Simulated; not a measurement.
# MgSi23O48 at 3 levels of theory: results, times and hardware

The system is a supercell of composition MgSi23O48. A relaxation of the atoms at the HSE06 level (72 atoms, 1×1×1 shifted k mesh) took 37 s, on one NVIDIA GB200 GPU and 8 threads of an Arm Neoverse V2. Every run below took under a minute.

Cell: 72 atoms, edges of 10.042, 10.042 and 11.019 Å, angles of 90°, 90° and 120°, 13.36 Å³ per atom. Single points with forces, computed with an electronic-structure code. Settings: a 1×1×1 k mesh; spin-polarised; total moment held. Hardware for each run: 8 threads of an Arm Neoverse V2.

| Method | Basis | Gap (eV) | Largest force (eV/Å) | Net moment (μB) | Wall time | Notes |
| --- | --- | --- | --- | --- | --- | --- |
| PBE | PAW (an earlier set), 420 eV | 0.11 | 0.010 | 2.00 | 5.7 s | started from an earlier run |
| r²SCAN | PAW (an earlier set), 500 eV | 0.15 | 0.407 | 2.00 | 24 s |  |

No cost ratio is given, since the runs differ in settings.

Another structure of this composition, at the start: 72 atoms, edges of 9.902, 9.902 and 10.886 Å, angles of 90°, 90° and 120°, 12.84 Å³ per atom. Relaxation of the atoms, computed with an electronic-structure code. Further output: populations and analysis of states. Settings: plane waves to 420 eV with PAW; a 1×1×1 shifted k mesh; no spin polarisation; symmetry off. HSE06 took 37 s on one NVIDIA GB200 GPU and 8 threads of an Arm Neoverse V2. Result: gap 0.44 eV.

At one k point in this cell, the results of HSE06 may be off.

The HSE06 run was launched with `dft run in.yaml --threads 8 --pin off --max-ram 118750MiB --runs-dir r --events-out ev --progress --plain --backend cuda --devices 0, --max-vram 170GiB`.

Times are wall-clock times, each measured once on a shared host, where other jobs can slow it. Other jobs may have used the GPU too. The program was a development build of December 2026, and later builds may differ in speed. With spin, its times can include a search for a lower state. Gaps lie between the cell's highest filled and lowest empty level on the k mesh. The 1×1×1 mesh is coarse, and a denser one would cost more. Results belong to these settings; their convergence is not shown here.
